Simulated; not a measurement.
# The cost of calculations on C2H4BSi

C2H4BSi has 8 atoms, and is taken here with a charge of +1 and with spin multiplicity 1. A run at the CCSD(T)/def2-TZVPP level (191 basis functions) took 23 s, on 2 threads of an Intel Xeon Platinum 8488C (Sapphire Rapids).

Neighbour distances include: Si–C 1.89 to 2.02 Å, B–Si 2.23 Å, C–C 1.30 Å, B–C 1.42 Å. Single points, computed with an electronic-structure code. Settings: def2-TZVPP (191 functions). Hardware for each run: 2 threads of an Intel Xeon Platinum 8488C (Sapphire Rapids).

| Method | Energy (hartree) | Correlation energy (hartree) | HOMO–LUMO gap (eV) | Wall time | Notes |
| --- | --- | --- | --- | --- | --- |
| PBE-D4 | −392.32759 | – | – | 1.4 s |  |
| r²SCAN-D4 | −392.52941 | – | – | 2.4 s |  |
| B3LYP-D4 | −392.65530 | – | – | 1.9 s |  |
| PBE0-D4 | −392.36653 | – | 5.06 | 1.9 s |  |
| ωB97M-V | −392.55135 | – | – | 5.0 s |  |
| CCSD(T) | −391.92588 | −0.55521 | – | 23 s | 8 frozen orbitals |

At the same numerical settings on the same kind of machine, r²SCAN-D4 took about 1.6 times as long as PBE-D4, ωB97M-V about 3.4 times and CCSD(T) about 16 times.

The CCSD(T) run was launched with `dft run in.yaml --threads 2 --pin off --events-out ev --progress --plain --max-ram 4352MiB`.

Times are wall-clock times, each measured once on a shared host, where other jobs can slow it. The program was a development build of December 2026, and later builds may differ in speed. Unless noted, its times include a search for a lower state from other starts. The results hold for the settings shown, and need not be converged.
